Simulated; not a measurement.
# Timings for BSi2H2F: HF and r²SCAN

BSi2H2F has 6 atoms, and is taken here with a charge of +1 and with spin multiplicity 2. A run at the r²SCAN-D4/def2-SVP level (74 basis functions) finished in 2.2 s, on 1 thread of an Intel Xeon 6975P-C (Granite Rapids).

Neighbour distances: Si–Si 2.19 Å, B–F 1.31 Å, Si–H 1.49 Å, B–H 1.16 Å. No bond of normal length joins BHF and Si2H, which come within 2.85 Å. Single points, computed with an electronic-structure code. Settings: unrestricted. Each run used 1 thread of an Intel Xeon 6975P-C (Granite Rapids).
- r²SCAN-D4 (def2-SVP, 74 functions; no search from other starts): 2.2 s; energy −704.03149 hartree
- HF (STO-3G, 30 functions): 1.1 s; energy −694.42890 hartree

No ratio is drawn from the two times, since the runs differ in settings. ⟨S²⟩ of the unrestricted determinant reaches 1.77, against 0.75 for a pure spin state.

The r²SCAN-D4/def2-SVP run was launched with `dft run input.yaml --threads 1 --pin off --max-ram 2610MiB --events-out events.jsonl --progress --plain --runs-dir runs`.

Times are wall-clock times, each measured once on a host shared with other jobs, which makes it rough. The program was a development build of December 2026, and later builds may differ in speed. Unless noted, its times include a search for a lower state from other starts. Results belong to these settings; their convergence is not shown here.
